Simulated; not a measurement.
# The cost of calculations on C4Na

C4Na has 5 atoms, and is taken here as neutral and with spin multiplicity 2. A run at the PBE0-D4/def2-TZVP level (156 basis functions) took 0.95 s, on 4 threads of an AMD EPYC 9R45 (Zen 5), building on an earlier run.

Neighbour distances: Na–C 2.51 Å, C–C 1.42 to 1.50 Å. Single points, run with an electronic-structure code. Settings: def2-TZVP (156 functions); unrestricted; no search from other starts; started from an earlier run. Each run used 4 threads of an AMD EPYC 9R45 (Zen 5).
- PBE-D4: 0.75 s; energy −314.18986 hartree
- r²SCAN-D4: 1.2 s; energy −314.37833 hartree
- PBE0-D4: 0.95 s; energy −314.20457 hartree

No ratio to PBE-D4 is drawn for r²SCAN-D4 or PBE0-D4, because of a start from an earlier run.

The PBE0-D4 run was launched with `dft run in.yaml --threads 4 --pin off --events-out ev --progress --plain --max-ram 3916MiB`.

Each time is the wall time of a single run on a shared host, where other jobs can slow it. The program was a development build of December 2026, and later builds may differ in speed. Results belong to these settings; their convergence is not shown here.
